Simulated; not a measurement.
How long does CCSD(T) take for C2H7AlOSn?

C2H7AlOSn has 12 atoms, and is taken here as neutral and with spin multiplicity 1. A run at the CCSD(T)/def2-TZVPP level (283 basis functions) took 5.5 s, on one NVIDIA H100 GPU and 2 threads of an AMD EPYC 7R13 (Zen 3). Every run below took under ten seconds.

Neighbour distances include: Al–Sn 3.22 Å, Sn–C 2.17 Å, Al–O 1.88 Å, Al–C 2.13 to 2.26 Å. Single points, computed with an electronic-structure code. Settings: core potential. Each one ran with one NVIDIA H100 GPU and 2 threads of an AMD EPYC 7R13 (Zen 3).

Method     Basis                       Energy (hartree)  Correlation energy (hartree)  HOMO–LUMO gap (eV)  Dipole (D)  Wall time  Notes
PBE-D4     def2-TZVPP (283 functions)  −612.09907        –                             3.93                2.66        3.1 s      also forces
r²SCAN-D4  def2-TZVPP (283 functions)  −612.39652        –                             4.35                2.78        3.2 s      also forces
PBE0-D4    def2-TZVPP (283 functions)  −612.14274        –                             6.02                –           2.4 s
ωB97M-V    def2-TZVPP (283 functions)  −612.29033        –                             10.15               2.86        5.5 s      also forces
ωB97X-V    def2-TZVPP (283 functions)  −612.32048        –                             10.41               –           3.5 s
B2PLYP     def2-TZVPP (283 functions)  −611.97078        –                             –                   –           4.4 s      12 frozen orbitals
MP2        def2-QZVPP (533 functions)  −611.24493        −1.24041                      –                   –           5.0 s      12 frozen orbitals
CCSD(T)    def2-TZVPP (283 functions)  −611.04330        −1.05505                      –                   –           5.5 s      12 frozen orbitals

No ratio to PBE-D4/def2-TZVPP is drawn for the higher levels, because of different settings or a GPU on a shared host.

The CCSD(T)/def2-TZVPP run was launched with:
    dft run in.yaml --threads 2 --pin off --events-out ev --progress --plain --max-ram 22528MiB --backend cuda --devices 0, --max-vram 18GiB

Times are wall-clock times, each measured once on a shared host, where other jobs can slow it. Other jobs may have used the GPU too. The times of the program are those of a development build of December 2026. Unless noted, its times include a search for a lower state from other starts. Results belong to these settings; their convergence is not shown here.
